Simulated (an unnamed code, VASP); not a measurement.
# Timings for C53Sb: PBE and r²SCAN

The system is a supercell of composition C53Sb. A run at the r²SCAN level (54 atoms, 3×3×3 k mesh) needed 3.6 min in VASP, on one NVIDIA H100 GPU and 4 MPI ranks on an AMD EPYC 7R13 (Zen 3).

Starting cell: 54 atoms, edges of 7.566 Å, angles of 60°, 5.67 Å³ per atom. Relaxation of the atoms, run with the unnamed code. Further output: populations. Settings: plane waves to 420 eV with PAW; a 2×2×2 k mesh; spin-polarised; PBE. Result: no gap.

Cell: 54 atoms, edges of 7.566 Å, angles of 60°, 5.67 Å³ per atom. Its atoms' positions may differ from those above. Single point with forces, stress, populations and field gradients, run with VASP 6.6.1. Settings: plane waves to 580 eV with PAW (C, Sb); a 3×3×3 k mesh; spin-polarised. r²SCAN took 3.6 min on one NVIDIA H100 GPU and 4 MPI ranks on an AMD EPYC 7R13 (Zen 3). Result: no gap, pressure 25.8 GPa, largest force 0.106 eV/Å.

The time of r²SCAN includes a first step with PBE, which took 97 s.

Each step of the r²SCAN run was launched with `mpirun -np 4 vasp_std > vasp.out`.

Times are wall-clock times, each measured once on a host shared with other jobs, which makes it rough. Other jobs may have used the GPU too. The unnamed code was a development build of December 2026. The 2×2×2 mesh is coarse, and a denser one would cost more. Some runs may not have reached the lowest state. Results belong to these settings; their convergence is not shown here.
